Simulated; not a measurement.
# The cost of calculations on GaBSiH3Cl

GaBSiH3Cl has 7 atoms, and is taken here as neutral and with spin multiplicity 1. A run at the r²SCAN-D4/def2-SVP level (97 basis functions) finished in 3.3 s, on 1 thread of an Intel Xeon Platinum 8259CL (Cascade Lake). Every run below took under ten seconds.

Neighbour distances: Ga–Si 2.66 Å, Si–Cl 2.11 Å, B–Si 2.00 Å, B–H 1.18 to 1.25 Å. Single points, run with an electronic-structure code. Each one ran with 1 thread of an Intel Xeon Platinum 8259CL (Cascade Lake).

| Method | Basis | Energy (hartree) | HOMO–LUMO gap (eV) | Wall time | Notes |
| --- | --- | --- | --- | --- | --- |
| r²SCAN-D4 | def2-SVP (97 functions) | −2700.59026 | 1.42 | 3.3 s | no search from other starts |
| HF | STO-3G (44 functions) | −2667.07069 | – | 2.1 s |  |

No cost ratio is given, since the runs differ in settings.

The r²SCAN-D4/def2-SVP run was launched with `dft run input.yaml --threads 1 --pin off --max-ram 2610MiB --events-out events.jsonl --progress --plain --runs-dir runs`.

Each time is the wall time of a single run on a shared host, where other jobs can slow it. The program was a development build of December 2026, and later builds may differ in speed. Unless noted, its times include a search for a lower state from other starts. The results hold for the settings shown, and need not be converged.
